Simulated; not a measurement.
What HF and r²SCAN cost for BSiNH3F

BSiNH3F has 7 atoms, and is taken here with a charge of +1 and with spin multiplicity 2. A run at the r²SCAN-D4/def2-SVP level (75 basis functions) finished in 3.3 s, on 1 thread of an Intel Xeon 6975P-C (Granite Rapids). Every run below took under ten seconds.

Neighbour distances include: B–Si 1.99 Å, B–F 1.32 Å, B–N 1.37 Å, Si–H 1.47 Å. Single points, computed with an electronic-structure code. Settings: unrestricted. Each run used 1 thread of an Intel Xeon 6975P-C (Granite Rapids).

Method     Basis                    Energy (hartree)  Wall time  Notes
r²SCAN-D4  def2-SVP (75 functions)  −470.11688        3.3 s      no search from other starts
HF         STO-3G (27 functions)    −463.34186        0.34 s

No cost ratio is given, since the runs differ in settings.

The r²SCAN-D4/def2-SVP run was launched with:
    dft run input.yaml --threads 1 --pin off --max-ram 2610MiB --events-out events.jsonl --progress --plain --runs-dir runs

Times are wall-clock times, each measured once on a host shared with other jobs, which makes it rough. The program was a development build of December 2026, and later builds may differ in speed. Unless noted, its times include a search for a lower state from other starts. The results hold for the settings shown, and need not be converged.
